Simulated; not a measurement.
# The cost of calculations on Al7BN8

The system is a crystal of composition Al7BN8. A relaxation of cell and atoms at the r²SCAN level (16 atoms, 4×4×4 k mesh) finished in 17 s, on 8 threads of an AMD EPYC 9R45 (Zen 5). Every run below took under a minute.

Starting cell: 16 atoms, space group Fmm2, edges of 5.755, 5.755 and 6.083 Å, angles of 105.3°, 105.3° and 116.2°, 9.79 Å³ per atom. Relaxations of cell and atoms, run with an electronic-structure code. Settings: a 4×4×4 k mesh; no spin polarisation.

| Method | Basis | Relaxed volume (Å³/atom) | Gap (eV) | Wall time | Hardware |
| --- | --- | --- | --- | --- | --- |
| PBE | PAW (an earlier set), 420 eV | 9.76 | 1.96 | 25 s | 8 threads, Intel Xeon Platinum 8488C (Sapphire Rapids) |
| PBEsol | PAW (an earlier set), 420 eV | 9.53 | 1.82 | 19 s | 8 threads, Intel Xeon Platinum 8488C (Sapphire Rapids) |
| r²SCAN | PAW (an earlier set), 600 eV | 9.50 | 2.43 | 17 s | 8 threads, AMD EPYC 9R45 (Zen 5) |

No ratio to PBE is drawn for r²SCAN, since the runs differ in hardware and settings.

The r²SCAN run was launched with `dft run input.yaml --threads 8 --pin off --max-ram 24576MiB --backend cpu --events-out ev --progress --plain --runs-dir out`.

Times are wall-clock times, each measured once on a host shared with other jobs, which makes it rough. The times of the program are those of a development build of December 2026. Gaps are read on the k mesh, which can miss the band edges. Results belong to these settings; their convergence is not shown here.
